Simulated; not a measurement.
W24Se47Br at 3 levels of theory: results, times and hardware

The system is a supercell of composition W24Se47Br with a charge of −1 per cell. A run at the HSE06 level (72 atoms, 1×1×1 shifted k mesh) finished in 37 s, on one NVIDIA H100 GPU and 4 threads of an AMD EPYC 7R13 (Zen 3), building on an earlier run. Every run below took under a minute.

Cell: 72 atoms, edges of 11.258, 11.258 and 12.826 Å, angles of 90°, 90° and 120°, 19.55 Å³ per atom. Single points with forces, run with an electronic-structure code. Settings: no spin polarisation. Each one ran with one NVIDIA H100 GPU and 4 threads of an AMD EPYC 7R13 (Zen 3).

Method  Basis                         k mesh         Gap (eV)  Largest force (eV/Å)  Wall time  Notes
PBE     PAW (an earlier set), 420 eV  2×2×2 shifted  0.25      0.135                 15 s       started from an earlier run; also populations and analysis of states
r²SCAN  PAW (an earlier set), 500 eV  2×2×2 shifted  0.30      0.405                 7.8 s
HSE06   PAW (an earlier set), 420 eV  1×1×1 shifted  –         0.595                 37 s       started from an earlier run; also populations and analysis of states

No ratio to PBE is drawn for r²SCAN or HSE06, since the runs differ in settings. At one k point in this cell, the results of HSE06 may be off.

Each time is the wall time of a single run on a shared host, where other jobs can slow it. Other jobs may have used the GPU too. The times of the program are those of a development build of December 2026. Gaps lie between the cell's highest filled and lowest empty level on the k mesh. Results belong to these settings; their convergence is not shown here.
